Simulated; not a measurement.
# Al2NHF2: results and run times by method

Al2NHF2 has 6 atoms, and is taken here as neutral and with spin multiplicity 1. A run at the r²SCAN-D4/def2-SVP level (83 basis functions) finished in 4.5 s, on 1 thread of an Arm Neoverse N1. Every run below took under ten seconds.

Neighbour distances: Al–Al 2.77 Å, Al–F 1.64 to 1.65 Å, Al–N 1.71 to 1.79 Å, Al–H 1.55 Å. Single points, computed with an electronic-structure code. Each one ran with 1 thread of an Arm Neoverse N1.

| Method | Basis | Energy (hartree) | HOMO–LUMO gap (eV) | Wall time | Notes |
| --- | --- | --- | --- | --- | --- |
| r²SCAN-D4 | def2-SVP (83 functions) | −739.51008 | 3.39 | 4.5 s | no search from other starts |
| HF | STO-3G (34 functions) | −728.44103 | – | 0.38 s |  |

No cost ratio is given, since the runs differ in settings.

The r²SCAN-D4/def2-SVP run was launched with `dft run input.yaml --threads 1 --pin off --max-ram 2610MiB --events-out events.jsonl --progress --plain --runs-dir runs`.

Times are wall-clock times, each measured once on a shared host, where other jobs can slow it. The program was a development build of December 2026, and later builds may differ in speed. Unless noted, its times include a search for a lower state from other starts. The results hold for the settings shown, and need not be converged.
